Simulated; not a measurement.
# The cost of calculations on MgRh2Pb

The system is a crystal of composition MgRh2Pb. A relaxation of cell and atoms at the r²SCAN level (4 atoms, 12×12×12 k mesh) needed 1.8 min, on 1 thread of an Arm Neoverse V2.

Starting cell: 4 atoms, space group Fm-3m, edges of 4.570 Å, angles of 60°, 16.87 Å³ per atom. Relaxations of cell and atoms, run with an electronic-structure code. Settings: a 12×12×12 k mesh; no spin polarisation.

| Method | Basis | Relaxed volume (Å³/atom) | Gap (eV) | Wall time | Hardware |
| --- | --- | --- | --- | --- | --- |
| PBE | PAW, 420 eV | 16.86 | none | 40 s | 1 thread, Arm Neoverse V1 |
| r²SCAN | PAW, 500 eV | 16.35 | none | 1.8 min | 1 thread, Arm Neoverse V2 |

No cost ratio is given, since the runs differ in hardware and settings.

The r²SCAN run was launched with `dft run input.yaml --threads 1 --pin off --max-ram 2560MiB --backend cpu --events-out ev --progress --plain --runs-dir out`.

Times are wall-clock times, each measured once on a host shared with other jobs, which makes it rough. The program was a development build of December 2026, and later builds may differ in speed. The results hold for the settings shown, and need not be converged.
